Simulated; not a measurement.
# The cost of calculations on C29H12N4ORu

C29H12N4ORu has 47 atoms, and is taken here as neutral and with spin multiplicity 3, which need not be its ground state. A run at the PBE0-D4/def2-SVP level (567 basis functions) needed 18 s, on one NVIDIA H100 GPU and 2 threads of an AMD EPYC 7R13 (Zen 3), building on an earlier run. Every run below took under a minute.

Neighbour distances include: Ru–N 2.07 Å, Ru–C 1.77 Å, C–O 1.17 Å, C–N 1.37 to 1.39 Å. Single points, run with an electronic-structure code. Settings: unrestricted; no search from other starts. Each run used one NVIDIA H100 GPU and 2 threads of an AMD EPYC 7R13 (Zen 3).

| Method | Basis | Energy (hartree) | Wall time | Notes |
| --- | --- | --- | --- | --- |
| PBE-D4 | def2-SVP (567 functions) | −1498.72665 | 24 s | density fitting; core potential; started from an earlier run |
| revPBE-D4 | def2-SVP (567 functions) | −1500.25301 | 20 s | density fitting; core potential; started from an earlier run |
| B97M-V | def2-SVP (567 functions) | −1500.25333 | 26 s | density fitting; core potential; started from an earlier run |
| r²SCAN-D4 | def2-SVP (567 functions) | −1499.55713 | 29 s | density fitting; core potential; started from an earlier run |
| HF | STO-3G (209 functions) | −5778.11621 | 19 s |  |
| PBE0-D4 | def2-SVP (567 functions) | −1498.68969 | 18 s | density fitting; core potential; started from an earlier run |
| ωB97M-V | def2-SVP (567 functions) | −1499.68598 | 43 s | density fitting; core potential; started from an earlier run |

No ratio to PBE-D4/def2-SVP is drawn for the higher levels, because of a start from an earlier run. ⟨S²⟩ of the unrestricted determinant reaches 6.73, against 2.00 for a pure spin state. A busy host probably lengthened several of these runs.

The PBE0-D4/def2-SVP run was launched with `dft run in.yaml --threads 2 --pin off --events-out ev --progress --plain --max-ram 32768MiB --backend cuda --devices 0, --max-vram 18GiB`.

Each time is the wall time of a single run on a host shared with other jobs, which makes it rough. Other jobs may have used the GPU too. The times of the program are those of a development build of December 2026. Results belong to these settings; their convergence is not shown here.
